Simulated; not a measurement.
# How long does CAM-B3LYP take for CH7BN2OSi?

CH7BN2OSi has 13 atoms, and is taken here with a charge of +1 and with spin multiplicity 2. A run at the CAM-B3LYP-D4/x2c-TZVPPall level (295 basis functions) needed 32 s, on 4 threads of an Arm Neoverse V2.

Neighbour distances include: Si–N 1.74 Å, C–O 1.59 Å, C–N 1.38 Å, B–O 1.33 Å. Single points with forces, run with an electronic-structure code. Hardware for each run: 4 threads of an Arm Neoverse V2.

| Method | Basis | Energy (hartree) | Wall time | Notes |
| --- | --- | --- | --- | --- |
| PBEsol | cc-pVTZ (282 functions) | −539.27269 | 15 s | unrestricted |
| CAM-B3LYP-D4 | x2c-TZVPPall (295 functions) | −541.86801 | 32 s | restricted open-shell |

No ratio is drawn from the two times, since the runs differ in settings.

The CAM-B3LYP-D4/x2c-TZVPPall run was launched with `dft run in.yaml --threads 4 --pin off --events-out ev --progress --plain --max-ram 10444MiB`.

Times are wall-clock times, each measured once on a host shared with other jobs, which makes it rough. The program was a development build of December 2026, and later builds may differ in speed. Unless noted, its times include a search for a lower state from other starts. Results belong to these settings; their convergence is not shown here.
